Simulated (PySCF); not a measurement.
C5H13PSi: results and run times by method

C5H13PSi (SMILES C=CC(CC)[SiH2]P) has 20 atoms, and is taken here as neutral and with spin multiplicity 1. An NMR calculation at the PBE0/pcSseg-1 level (198 basis functions) needed 53 s in PySCF, on 1 thread of an Arm Neoverse N1. Every run below took under five minutes.

Neighbour distances include: Si–P 2.24 Å, Si–C 1.92 Å, C–C 1.32 to 1.53 Å, P–H 1.38 Å. NMR calculations with field gradients, computed with PySCF 2.14.0 (with in-house routines). Settings: pcSseg-1 (198 functions); density fitting. Each run used 1 thread of an Arm Neoverse N1.

Method   Mean C shielding (ppm)  Mean H shielding (ppm)  HOMO–LUMO gap (eV)  Wall time
PBE0     115.3                   29.02                   7.18                53 s
ωB97X-D  115.6                   29.17                   10.78               68 s

No cost ratio is given, since the runs differ in settings.

Each time is the wall time of a single run on a shared host, where other jobs can slow it. Results belong to these settings; their convergence is not shown here.
